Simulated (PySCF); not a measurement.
# C4H4LuO8 at 4 levels of theory: results, times and hardware

C4H4LuO8 has 17 atoms, and is taken here with a charge of −1 and with spin multiplicity 1. A run at the CAM-B3LYP level (221 basis functions) took 28 s in PySCF, on 4 threads of an Arm Neoverse V2, building on an earlier run. Every run below took under a minute.

Neighbour distances: Lu–O 2.35 to 2.41 Å, Lu–C 2.70 Å, C–O 1.27 Å, C–H 1.13 Å. Single points with forces, run with PySCF 2.14.0. Settings: Lu lcecp-1-SVP with ECP60, O def2-SVP, C def2-SVP, H def2-SVP (221 functions); density fitting; 14 f electrons in the core, outside the multiplicity; started from an earlier run. Each one ran with 4 threads of an Arm Neoverse V2.

| Method | Energy (hartree) | HOMO–LUMO gap (eV) | Wall time |
| --- | --- | --- | --- |
| M06-L | −796.44095 | 6.22 | 26 s |
| TPSS | −796.59841 | 5.87 | 26 s |
| HF | −792.10979 | 15.59 | 12 s |
| CAM-B3LYP | −796.20852 | 11.02 | 28 s |

No ratio to M06-L is drawn for CAM-B3LYP, because of a start from an earlier run.

The CAM-B3LYP run was launched with `OMP_NUM_THREADS=4 python run.py`.

Times are wall-clock times, each measured once on a shared host, where other jobs can slow it. Results belong to these settings; their convergence is not shown here.
